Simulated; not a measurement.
# What HF and r²SCAN cost for CH3F2InS

CH3F2InS (SMILES F[CH2][In]([F])[SH]) has 8 atoms, and is taken here as neutral and with spin multiplicity 1. A run at the r²SCAN-D4/def2-SVP level (101 basis functions) finished in 1.8 s, on 2 threads of an Arm Neoverse V2.

Neighbour distances include: In–S 2.43 Å, In–F 1.98 Å, In–C 2.28 Å, C–F 1.36 Å. Single points, run with an electronic-structure code. Each run used 2 threads of an Arm Neoverse V2.

| Method | Basis | Energy (hartree) | HOMO–LUMO gap (eV) | Wall time | Notes |
| --- | --- | --- | --- | --- | --- |
| r²SCAN-D4 | def2-SVP (101 functions) | −827.57727 | 4.26 | 1.8 s | no search from other starts; core potential |
| HF | STO-3G (54 functions) | −6311.30080 | – | 0.44 s |  |

No ratio is drawn from the two times, since the runs differ in settings.

The r²SCAN-D4/def2-SVP run was launched with `dft run input.yaml --threads 2 --pin off --max-ram 5220MiB --events-out events.jsonl --progress --plain --runs-dir runs`.

Times are wall-clock times, each measured once on a shared host, where other jobs can slow it. The times of the program are those of a development build of December 2026. Unless noted, its times include a search for a lower state from other starts. Results belong to these settings; their convergence is not shown here.
